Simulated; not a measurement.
# How long does PBE0 take for GeHSF2?

GeHSF2 has 5 atoms, and is taken here with a charge of +1 and with spin multiplicity 1. A run at the PBE0/pcseg-2 level (151 basis functions) finished in 2.2 s, on 4 threads of an Intel Xeon Platinum 8488C (Sapphire Rapids).

Neighbour distances: Ge–S 2.23 Å, Ge–F 1.73 to 1.74 Å, S–H 1.35 Å. Single point with forces, run with an electronic-structure code. Settings: aug-cc-pVDZ (118 functions). RPBE took 1.1 s on 4 threads of an Intel Xeon Platinum 8488C (Sapphire Rapids). Result: energy −2675.04518 hartree.

Another geometry was used too. Neighbour distances: Ge–S 2.79 Å, Ge–F 2.16 to 2.17 Å, S–H 1.68 Å. The geometry need not be a minimum. Single point, run with an electronic-structure code. Settings: pcseg-2 (151 functions). PBE0 took 2.2 s on 4 threads of an Intel Xeon Platinum 8488C (Sapphire Rapids). Result: energy −2674.54334 hartree.

The PBE0/pcseg-2 run was launched with `dft run in.yaml --threads 4 --pin off --events-out ev --progress --plain --max-ram 10444MiB`.

Times are wall-clock times, each measured once on a host shared with other jobs, which makes it rough. The times of the program are those of a development build of December 2026. Unless noted, its times include a search for a lower state from other starts. Results belong to these settings; their convergence is not shown here.
